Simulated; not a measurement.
What r²SCAN and CCSD(T) cost for C4H6B2S

C4H6B2S (SMILES Bc1ccsc1B) has 13 atoms, and is taken here as neutral and with spin multiplicity 1. A run at the CCSD(T)/def2-SVP level (132 basis functions) finished in 16 s, on 2 threads of an Intel Xeon Platinum 8375C (Ice Lake). Every run below took under a minute.

Neighbour distances include: C–S 1.72 to 1.74 Å, C–C 1.39 to 1.43 Å, B–C 1.53 to 1.54 Å, C–H 1.10 Å. Single points, run with an electronic-structure code. Each run used 2 threads of an Intel Xeon Platinum 8375C (Ice Lake).

Method   Basis                       Energy (hartree)  Correlation energy (hartree)  Wall time  Notes
MP2      def2-TZVPP (312 functions)  −602.91434        −1.00661                      10 s       11 frozen orbitals
CCSD(T)  def2-SVP (132 functions)    −602.45646        −0.91129                      16 s       11 frozen orbitals

No ratio is drawn from the two times, since the runs differ in settings.

Another geometry was used too. Neighbour distances include: C–S 1.71 to 1.74 Å, C–C 1.36 to 1.42 Å, B–C 1.53 to 1.54 Å, C–H 1.07 to 1.08 Å. Single point, run with an electronic-structure code. Settings: def2-SVP (132 functions); no search from other starts. r²SCAN-D4 took 2.3 s on 2 threads of an Intel Xeon Platinum 8375C (Ice Lake). Result: energy −603.45392 hartree, HOMO–LUMO gap 3.50 eV.

The CCSD(T)/def2-SVP run was launched with:
    dft run input.yaml --threads 2 --pin off --max-ram 5220MiB --events-out events.jsonl --progress --plain --runs-dir runs

Times are wall-clock times, each measured once on a shared host, where other jobs can slow it. The program was a development build of December 2026, and later builds may differ in speed. Unless noted, its times include a search for a lower state from other starts. The results hold for the settings shown, and need not be converged.
